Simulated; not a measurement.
# Timings for NaLi3: PBE, CCSD(T) and more

NaLi3 has 4 atoms, and is taken here as neutral and with spin multiplicity 5, which need not be its ground state. A run at the CCSD(T)/def2-TZVPP level (89 basis functions) took 2.7 s, on 4 threads of an Arm Neoverse V2, building on an earlier run.

Neighbour distances: Na–Li 3.37 to 3.41 Å, Li–Li 3.07 to 3.08 Å. Single points, computed with an electronic-structure code. Settings: unrestricted. Hardware for each run: 4 threads of an Arm Neoverse V2.

| Method | Basis | Energy (hartree) | Correlation energy (hartree) | Wall time | Notes |
| --- | --- | --- | --- | --- | --- |
| PBE | def2-TZVP (74 functions) | −184.57947 | – | 0.70 s | no search from other starts; started from an earlier run |
| B97M-V | def2-TZVP (74 functions) | −184.78851 | – | 3.1 s | no search from other starts; started from an earlier run |
| r²SCAN | def2-TZVP (74 functions) | −184.72416 | – | 1.7 s | no search from other starts; started from an earlier run |
| HF | STO-3G (24 functions) | −181.84713 | – | 0.10 s | no search from other starts |
| B3LYP | def2-TZVP (74 functions) | −184.78598 | – | 0.85 s | no search from other starts; started from an earlier run |
| HSE06 | def2-TZVP (74 functions) | −184.59928 | – | 0.85 s | no search from other starts; started from an earlier run |
| PBE0 | def2-TZVP (74 functions) | −184.60705 | – | 1.2 s | started from an earlier run |
| PBE-QIDH | def2-TZVP (74 functions) | −184.57581 | – | 1.2 s | 1 frozen orbital; no search from other starts; started from an earlier run |
| MP2 | def2-TZVP (74 functions) | −184.42469 | −0.26750 | 0.25 s | 1 frozen orbital; no search from other starts; started from an earlier run |
| RPA@PBE | def2-TZVP (74 functions) | −184.65103 | −0.50683 | 1.0 s | 1 frozen orbital; no search from other starts; started from an earlier run |
| CCSD(T) | def2-TZVPP (89 functions) | −184.46169 | −0.30157 | 2.7 s | 1 frozen orbital; no search from other starts; started from an earlier run |

No ratio to PBE/def2-TZVP is drawn for the higher levels, because of different settings or a start from an earlier run.

The CCSD(T)/def2-TZVPP run was launched with `dft run in.yaml --threads 4 --pin off --events-out ev --progress --plain --max-ram 3916MiB`.

Times are wall-clock times, each measured once on a shared host, where other jobs can slow it. The times of the program are those of a development build of December 2026. Unless noted, its times include a search for a lower state from other starts. Results belong to these settings; their convergence is not shown here.
